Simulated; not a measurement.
# The cost of calculations on Ge2H4

Ge2H4 has 6 atoms, and is taken here as neutral and with spin multiplicity 3, which need not be its ground state. A run at the PBE0-D4/def2-TZVP level (120 basis functions) took 2.9 s, on 4 threads of an Arm Neoverse V1. Every run below took under ten seconds.

Neighbour distances: Ge–Ge 2.38 Å, Ge–H 1.54 to 1.88 Å. Single points, run with an electronic-structure code. Settings: def2-TZVP (120 functions); unrestricted; no search from other starts. Each one ran with 4 threads of an Arm Neoverse V1.
- PBE-D4 (started from an earlier run): 1.6 s; energy −4155.63054 hartree
- r²SCAN-D4 (started from an earlier run): 4.5 s; energy −4156.24457 hartree
- PBE0-D4: 2.9 s; energy −4155.73650 hartree

No ratio to PBE-D4 is drawn for r²SCAN-D4 or PBE0-D4, because of different settings or a start from an earlier run.

The PBE0-D4 run was launched with `dft run in.yaml --threads 4 --pin off --events-out ev --progress --plain --max-ram 3916MiB`.

Times are wall-clock times, each measured once on a shared host, where other jobs can slow it. The program was a development build of December 2026, and later builds may differ in speed. The results hold for the settings shown, and need not be converged.
